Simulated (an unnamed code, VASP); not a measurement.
# Cs9Pb8Cl24: results and run times by method

The system is a supercell of composition Cs9Pb8Cl24 with a charge of +1 per cell. A run at the HSE06 level (41 atoms, 1×1×1 shifted k mesh) took 4.1 min in the unnamed code, on 7 threads of an Arm Neoverse V2.

Cell: 41 atoms, edges of 11.234 Å, angles of 90°, 34.58 Å³ per atom. Single point with forces, populations and analysis of states, computed with the unnamed code. Settings: plane waves to 420 eV with PAW; a 1×1×1 shifted k mesh; no spin polarisation; symmetry off. HSE06 took 4.1 min on 7 threads of an Arm Neoverse V2. Result: gap 4.33 eV, largest force 0.053 eV/Å.

Cell: 41 atoms, edges of 11.234 Å, angles of 90°, 34.58 Å³ per atom. Its atoms' positions may differ from those above. Single point with forces, stress and fields on a grid, computed with VASP 6.6.1. Settings: plane waves to 400 eV with PAW (Cl, Cs_sv, Pb_d); a 1×1×1 shifted k mesh; no spin polarisation; symmetry off; PBEsol. Result: largest force 0.015 eV/Å.

The HSE06 run was launched with `dft run in.yaml --threads 7 --pin off --max-ram 13300MiB --runs-dir r --events-out ev --progress --plain`.

Each time is the wall time of a single run on a host shared with other jobs, which makes it rough. The unnamed code was a development build of December 2026, and later builds may differ in speed. Gaps lie between the cell's highest filled and lowest empty level on the k mesh. Results belong to these settings; their convergence is not shown here.
